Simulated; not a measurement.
# LiBGeH3F: results and run times by method

LiBGeH3F has 7 atoms, and is taken here as neutral and with spin multiplicity 1. A run at the CCSD(T)/def2-TZVPP level (171 basis functions) finished in 65 s, on 2 threads of an Arm Neoverse V2.

Neighbour distances include: B–Ge 2.10 Å, B–F 1.41 Å, Li–F 1.92 Å, Li–B 2.05 Å. Single points, computed with an electronic-structure code. Settings: def2-TZVPP (171 functions). Each run used 2 threads of an Arm Neoverse V2.
- PBE-D4: 2.4 s; energy −2210.57344 hartree
- r²SCAN-D4: 4.8 s; energy −2210.97685 hartree
- B3LYP-D4: 3.2 s; energy −2211.12095 hartree
- PBE0-D4: 2.9 s; energy −2210.63706 hartree, HOMO–LUMO gap 3.50 eV
- ωB97M-V: 11 s; energy −2210.88238 hartree
- CCSD(T) (11 frozen orbitals): 65 s; energy −2209.41785 hartree, correlation energy −0.70332 hartree

With matching settings and hardware, r²SCAN-D4 took about 2.0 times as long as PBE-D4, ωB97M-V about 4.7 times and CCSD(T) about 28 times.

The CCSD(T) run was launched with `dft run in.yaml --threads 2 --pin off --events-out ev --progress --plain --max-ram 4352MiB`.

Times are wall-clock times, each measured once on a shared host, where other jobs can slow it. The times of the program are those of a development build of December 2026. Unless noted, its times include a search for a lower state from other starts. The results hold for the settings shown, and need not be converged.
